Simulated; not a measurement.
# Timings for Sn23O47Cl: PBE, HSE06 and more

The system is a supercell of composition Sn23O47Cl with a charge of −3 per cell. A run at the HSE06 level (71 atoms, 1×1×1 k mesh) needed 3.2 min, on 8 threads of an Intel Xeon at 2.5 GHz (Skylake/Cascade Lake), building on an earlier run.

Cell: 71 atoms, edges of 9.655, 9.655 and 9.714 Å, angles of 90°, 12.75 Å³ per atom. Single points with forces, computed with an electronic-structure code. Settings: a 1×1×1 k mesh; no spin polarisation.

| Method | Basis | Gap (eV) | Largest force (eV/Å) | Wall time | Hardware | Notes |
| --- | --- | --- | --- | --- | --- | --- |
| PBE | PAW (an earlier set), 420 eV | 0.47 | 0.009 | 1.9 s | 1 × NVIDIA H100 + 4 threads, AMD EPYC 7R13 (Zen 3) | started from an earlier run |
| r²SCAN | PAW (an earlier set), 500 eV | 1.02 | 0.542 | 1.9 s | 1 × NVIDIA H100 + 4 threads, AMD EPYC 7R13 (Zen 3) |  |
| HSE06 | PAW (an earlier set), 420 eV | 2.02 | 0.851 | 3.2 min | 8 threads, Intel Xeon at 2.5 GHz (Skylake/Cascade Lake) | started from an earlier run; also populations and analysis of states |
| HSE06 | PAW (an earlier set), 420 eV | 2.02 | 0.851 | 9.2 s | 1 × NVIDIA H100 + 4 threads, AMD EPYC 7R13 (Zen 3) | started from an earlier run; also populations and analysis of states |

No ratio to PBE is drawn for r²SCAN, HSE06 (CPU) or HSE06 (GPU), since the runs differ in hardware or settings. The gap is 1.55 eV wider with HSE06 (CPU) than with PBE.

The HSE06 (CPU) run was launched with `dft run input.yaml --threads 8 --pin off --max-ram 19783MiB --backend cpu --events-out ev --progress --plain --runs-dir out`.

Times are wall-clock times, each measured once on a host shared with other jobs, which makes it rough. Other jobs may have used the GPU too. The program was a development build of December 2026, and later builds may differ in speed. Gaps lie between the cell's highest filled and lowest empty level on the k mesh. Results belong to these settings; their convergence is not shown here.
